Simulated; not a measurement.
# The cost of calculations on C2H4AlGe

C2H4AlGe has 8 atoms, and is taken here as neutral and with spin multiplicity 2. A run at the r²SCAN-D4/def2-SVP level (98 basis functions) took 6.0 s, on 2 threads of an Intel Xeon at 2.5 GHz (Skylake/Cascade Lake). Every run below took under ten seconds.

Neighbour distances include: Al–Ge 2.51 Å, Ge–C 1.98 Å, Al–C 2.34 Å, C–C 1.22 Å. Single points, run with an electronic-structure code. Settings: unrestricted. Each one ran with 2 threads of an Intel Xeon at 2.5 GHz (Skylake/Cascade Lake).

| Method | Basis | Energy (hartree) | Wall time | Notes |
| --- | --- | --- | --- | --- |
| r²SCAN-D4 | def2-SVP (98 functions) | −2397.44204 | 6.0 s | no search from other starts |
| HF | STO-3G (41 functions) | −2367.71497 | 1.4 s |  |

No ratio is drawn from the two times, since the runs differ in settings. ⟨S²⟩ of the unrestricted determinant reaches 1.08, against 0.75 for a pure spin state.

The r²SCAN-D4/def2-SVP run was launched with `dft run input.yaml --threads 2 --pin off --max-ram 4350MiB --events-out events.jsonl --progress --plain --runs-dir runs`.

Each time is the wall time of a single run on a host shared with other jobs, which makes it rough. The program was a development build of December 2026, and later builds may differ in speed. Unless noted, its times include a search for a lower state from other starts. The results hold for the settings shown, and need not be converged.
